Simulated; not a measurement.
# C4H11GeN at 2 levels of theory: results, times and hardware

C4H11GeN (SMILES CN1C[CH2][GeH2][CH2]1) has 17 atoms, and is taken here as neutral and with spin multiplicity 1. A run at the r²SCAN-D4/def2-SVP level (157 basis functions) finished in 2.5 s, on 4 threads of an Arm Neoverse V2. Every run below took under ten seconds.

Neighbour distances include: Ge–C 1.98 to 2.01 Å, C–N 1.44 to 1.45 Å, C–C 1.54 Å, Ge–H 1.50 to 1.51 Å. Single points, run with an electronic-structure code. Each run used 4 threads of an Arm Neoverse V2.

| Method | Basis | Energy (hartree) | Wall time | Notes |
| --- | --- | --- | --- | --- |
| r²SCAN-D4 | def2-SVP (157 functions) | −2290.22352 | 2.5 s | no search from other starts |
| HF | STO-3G (54 functions) | −2261.55801 | 0.22 s |  |

No cost ratio is given, since the runs differ in settings.

The r²SCAN-D4/def2-SVP run was launched with `dft run input.yaml --threads 4 --pin off --max-ram 7830MiB --events-out events.jsonl --progress --plain --runs-dir runs`.

Times are wall-clock times, each measured once on a host shared with other jobs, which makes it rough. The program was a development build of December 2026, and later builds may differ in speed. Unless noted, its times include a search for a lower state from other starts. The results hold for the settings shown, and need not be converged.
